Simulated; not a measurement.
# C5H8B2: results and run times by method

C5H8B2 (SMILES BC1=C(C)BC=C1) has 15 atoms, and is taken here as neutral and with spin multiplicity 1. A run at the r²SCAN-D4/def2-SVP level (138 basis functions) took 1.8 s, on 2 threads of an Intel Xeon 6975P-C (Granite Rapids). Every run below took under ten seconds.

Neighbour distances: C–C 1.34 to 1.50 Å, B–C 1.53 to 1.60 Å, C–H 1.08 to 1.09 Å, B–H 1.17 Å. Single points, computed with an electronic-structure code. Each one ran with 2 threads of an Intel Xeon 6975P-C (Granite Rapids).

| Method | Basis | Energy (hartree) | HOMO–LUMO gap (eV) | Wall time | Notes |
| --- | --- | --- | --- | --- | --- |
| r²SCAN-D4 | def2-SVP (138 functions) | −244.62013 | 1.55 | 1.8 s | no search from other starts |
| HF | STO-3G (43 functions) | −240.35280 | – | 0.28 s |  |

No ratio is drawn from the two times, since the runs differ in settings.

The r²SCAN-D4/def2-SVP run was launched with `dft run input.yaml --threads 2 --pin off --max-ram 5220MiB --events-out events.jsonl --progress --plain --runs-dir runs`.

Each time is the wall time of a single run on a shared host, where other jobs can slow it. The times of the program are those of a development build of December 2026. Unless noted, its times include a search for a lower state from other starts. Results belong to these settings; their convergence is not shown here.
